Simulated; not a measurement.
# The cost of calculations on CH5FN2Si

CH5FN2Si has 10 atoms, and is taken here with a charge of −1 and with spin multiplicity 2. A run at the r²SCAN0-D3(BJ)-ATM/def2-TZVP level (191 basis functions) finished in 6.5 s, on 4 threads of an Arm Neoverse V1. Every run below took under ten seconds.

Neighbour distances include: Si–F 1.61 Å, Si–N 1.69 to 1.73 Å, C–N 1.26 Å, Si–H 1.48 Å. Single point with forces, run with an electronic-structure code. Settings: def2-TZVP (191 functions); unrestricted; no search from other starts. r²SCAN0-D3(BJ)-ATM took 6.5 s on 4 threads of an Arm Neoverse V1. Result: energy −539.94940 hartree.

Another geometry was used too. Neighbour distances: Si–F 2.01 Å, Si–N 2.11 to 2.16 Å, C–N 1.57 Å, N–H 1.26 Å. No bond of normal length joins CH2FN2Si, H, H and H, which come within 1.37 Å. The geometry need not be a minimum. Single point with forces, run with an electronic-structure code. Settings: STO-3G (34 functions); unrestricted. wPBEh took 3.8 s on 4 threads of an Arm Neoverse V1. Result: energy −532.38968 hartree.

⟨S²⟩ of the unrestricted determinant reaches 1.15, against 0.75 for a pure spin state.

The r²SCAN0-D3(BJ)-ATM/def2-TZVP run was launched with `dft run in.yaml --threads 4 --pin off --events-out ev --progress --plain --max-ram 10444MiB`.

Times are wall-clock times, each measured once on a host shared with other jobs, which makes it rough. The program was a development build of December 2026, and later builds may differ in speed. Unless noted, its times include a search for a lower state from other starts. The results hold for the settings shown, and need not be converged.
